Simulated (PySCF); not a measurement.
# Timings for C3H9LiN: ωB97X and PBE0

C3H9LiN has 14 atoms, and is taken here with a charge of +1 and with spin multiplicity 1. An NMR calculation at the PBE0/pcSseg-1 level (125 basis functions) finished in 29 s in PySCF, on 1 thread of an Intel Xeon at 2.5 GHz.

Neighbour distances include: C–N 1.48 Å, C–C 1.52 Å, Li–N 1.96 Å, N–H 1.02 Å. NMR calculation, run with PySCF 2.14.0 (with in-house routines). Settings: pcSseg-1 (125 functions); density fitting. PBE0 took 29 s on 1 thread of an Intel Xeon at 2.5 GHz. Result: mean C shielding 154.4 ppm, mean H shielding 29.43 ppm, HOMO–LUMO gap 8.20 eV.

The geometry is the same as above. Single point, run with PySCF 2.14.0 (with in-house routines). Settings: def2-TZVP (192 functions); density fitting. ωB97X-D3(BJ) took 29 s on 1 thread of an Intel Xeon at 2.5 GHz. Result: energy −182.01016 hartree, HOMO–LUMO gap 11.95 eV.

Times are wall-clock times, each measured once on a host shared with other jobs, which makes it rough. Results belong to these settings; their convergence is not shown here.
